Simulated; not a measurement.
# What LDA and CCSD(T) cost for CH7AsSi

CH7AsSi (SMILES C[SiH2][AsH2]) has 10 atoms, and is taken here as neutral and with spin multiplicity 1. A run at the CCSD(T)/def2-TZVPP level (219 basis functions) finished in 2.1 min, on 2 threads of an Arm Neoverse V2.

Neighbour distances include: Si–As 2.37 Å, Si–C 1.87 Å, As–H 1.52 Å, Si–H 1.49 Å. Single points, run with an electronic-structure code. Each run used 2 threads of an Arm Neoverse V2.

| Method | Basis | Energy (hartree) | Correlation energy (hartree) | HOMO–LUMO gap (eV) | Dipole (D) | Wall time | Notes |
| --- | --- | --- | --- | --- | --- | --- | --- |
| LDA | def2-TZVPP (219 functions) | −2562.84366 | – | 5.65 | – | 1.6 s |  |
| revPBE-D4 | def2-TZVPP (219 functions) | −2567.48952 | – | 5.74 | – | 2.7 s |  |
| B97M-V | def2-TZVPP (219 functions) | −2567.23533 | – | 6.12 | – | 13 s |  |
| r²SCAN-D4 | def2-TZVPP (219 functions) | −2567.65857 | – | 6.27 | 1.00 | 6.0 s | also forces |
| BHLYP-D4 | def2-TZVPP (219 functions) | −2567.68432 | – | 9.27 | – | 4.1 s |  |
| HSE06-D4 | def2-TZVPP (219 functions) | −2567.26972 | – | 6.80 | – | 4.2 s |  |
| PBE0-D4 | def2-TZVPP (219 functions) | −2567.27827 | – | 7.56 | – | 3.7 s |  |
| PBE-QIDH | def2-TZVPP (219 functions) | −2566.85975 | – | – | – | 7.0 s | 15 frozen orbitals |
| MP2 | def2-QZVPP (426 functions) | −2566.05918 | −0.89009 | – | – | 26 s | 15 frozen orbitals |
| RPA@PBE | def2-TZVPP (219 functions) | −2566.07499 | −1.01072 | – | – | 5.5 s | 15 frozen orbitals |
| CCSD(T) | def2-TZVPP (219 functions) | −2565.76628 | −0.65350 | – | – | 2.1 min | 15 frozen orbitals |

At the same numerical settings on the same kind of machine, PBE-QIDH/def2-TZVPP took about 4.4 times as long as LDA/def2-TZVPP, RPA@PBE/def2-TZVPP about 3.4 times and CCSD(T)/def2-TZVPP about 77 times. No ratio to LDA/def2-TZVPP is drawn for r²SCAN-D4/def2-TZVPP or MP2/def2-QZVPP, since the runs differ in settings.

The CCSD(T)/def2-TZVPP run was launched with `dft run in.yaml --threads 2 --pin off --events-out ev --progress --plain --max-ram 4352MiB`.

Each time is the wall time of a single run on a shared host, where other jobs can slow it. The program was a development build of December 2026, and later builds may differ in speed. Unless noted, its times include a search for a lower state from other starts. Results belong to these settings; their convergence is not shown here.
